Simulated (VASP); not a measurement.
Timings for Si8O15I: PBE and r²SCAN

The system is a supercell of composition Si8O15I with a charge of +1 per cell. A run at the r²SCAN level (24 atoms, 3×3×3 k mesh) needed 39 min in VASP, with 1 MPI rank on an AMD EPYC (Zen 5).

Cell: 24 atoms, edges of 8.544, 8.544 and 7.061 Å, angles of 65.6°, 65.6° and 48.8°, 14.40 Å³ per atom. Single points with forces and stress, computed with VASP 6.6.1. Settings: plane waves to 520 eV with PAW (I, O, Si); a 3×3×3 k mesh; no spin polarisation.

Method  Largest force (eV/Å)  Wall time  Hardware                                                 Notes
PBE     0.044                 11 min     1 MPI rank, Intel Xeon Platinum 8488C (Sapphire Rapids)  also fields on a grid
r²SCAN  0.478                 39 min     1 MPI rank, AMD EPYC (Zen 5)                             also field gradients

No cost ratio is given, since the runs differ in hardware and settings. The time of r²SCAN includes a first step with PBE, which took 9.2 min.

Each step of the r²SCAN run was launched with:
    mpirun -np 1 vasp_std > vasp.out

Each time is the wall time of a single run on a host shared with other jobs, which makes it rough. The results hold for the settings shown, and need not be converged.
